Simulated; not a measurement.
# What PBE and HSE06 cost for GdS2

The system is a crystal of composition GdS2. A run at the HSE06 level (3 atoms, 6×6×6 k mesh) needed 2.7 min, on 2 threads of an Intel Xeon Platinum 8259CL (Cascade Lake), building on an earlier run. Every run below took under five minutes.

Cell: 3 atoms, space group Fm-3m, edges of 4.674 Å, angles of 60°, 24.06 Å³ per atom. Single points with forces, stress and populations, run with an electronic-structure code. Settings: plane waves to 420 eV with PAW. Each run used 2 threads of an Intel Xeon Platinum 8259CL (Cascade Lake).
- PBE+U (8×8×8 mesh; U = 6 eV on Gd; no spin polarisation): 17 s; no gap, pressure 0.9 GPa
- HSE06 (6×6×6 mesh; spin-polarised; started from an earlier run; also fields on a grid): 2.7 min; no gap, pressure −0.9 GPa, net moment 6.14 μB

No cost ratio is given, since the runs differ in settings.

The HSE06 run was launched with `dft run input.yaml --threads 2 --pin off --max-ram 2662MiB --backend cpu --events-out ev --progress --plain --runs-dir out`.

Each time is the wall time of a single run on a host shared with other jobs, which makes it rough. The times of the program are those of a development build of December 2026. With spin, its times can include a search for a lower state. Results belong to these settings; their convergence is not shown here.
